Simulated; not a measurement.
# AgSi53: results and run times by method

The system is a supercell of composition AgSi53 with a charge of +1 per cell. A run at the HSE06 level (54 atoms, 1×1×1 shifted k mesh) needed 49 s, on 8 threads of an Intel Xeon Platinum 8488C (Sapphire Rapids), building on an earlier run. Every run below took under a minute.

Cell: 54 atoms, edges of 11.603 Å, angles of 60°, 20.46 Å³ per atom. Single points with forces, run with an electronic-structure code. Settings: no spin polarisation. Each one ran with 8 threads of an Intel Xeon Platinum 8488C (Sapphire Rapids).
- PBE (plane waves to 420 eV with PAW (an earlier set); 2×2×2 shifted mesh; started from an earlier run; also populations and analysis of states): 8.6 s; gap 0.17 eV, largest force 0.006 eV/Å
- r²SCAN (plane waves to 500 eV with PAW (an earlier set); 2×2×2 shifted mesh): 21 s; gap 0.17 eV, largest force 0.019 eV/Å
- HSE06 (plane waves to 420 eV with PAW (an earlier set); 1×1×1 shifted mesh; started from an earlier run; also populations and analysis of states): 49 s; largest force 1.072 eV/Å

No ratio to PBE is drawn for r²SCAN or HSE06, since the runs differ in settings. At one k point in this cell, the results of HSE06 may be off.

The HSE06 run was launched with `dft run input.yaml --threads 8 --pin off --max-ram 19783MiB --backend cpu --events-out ev --progress --plain --runs-dir out`.

Each time is the wall time of a single run on a host shared with other jobs, which makes it rough. The times of the program are those of a development build of December 2026. Gaps lie between the cell's highest filled and lowest empty level on the k mesh. The results hold for the settings shown, and need not be converged.
